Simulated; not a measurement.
# The cost of calculations on C4H3F3O

C4H3F3O (SMILES FC1=CC(F)(F)CO1) has 11 atoms, and is taken here as neutral and with spin multiplicity 1. A run at the r²SCAN-D4/def2-SVP level (127 basis functions) needed 2.9 s, on 2 threads of an Intel Xeon at 2.7 GHz.

Neighbour distances: C–F 1.31 to 1.36 Å, C–O 1.34 to 1.42 Å, C–C 1.33 to 1.54 Å, C–H 1.07 to 1.09 Å. Single points, computed with an electronic-structure code. Each run used 2 threads of an Intel Xeon at 2.7 GHz.

| Method | Basis | Energy (hartree) | Wall time | Notes |
| --- | --- | --- | --- | --- |
| r²SCAN-D4 | def2-SVP (127 functions) | −528.30130 | 2.9 s | no search from other starts |
| HF | STO-3G (43 functions) | −519.31094 | 0.37 s |  |

No ratio is drawn from the two times, since the runs differ in settings.

The r²SCAN-D4/def2-SVP run was launched with `dft run input.yaml --threads 2 --pin off --max-ram 4350MiB --events-out events.jsonl --progress --plain --runs-dir runs`.

Times are wall-clock times, each measured once on a host shared with other jobs, which makes it rough. The program was a development build of December 2026, and later builds may differ in speed. Unless noted, its times include a search for a lower state from other starts. Results belong to these settings; their convergence is not shown here.
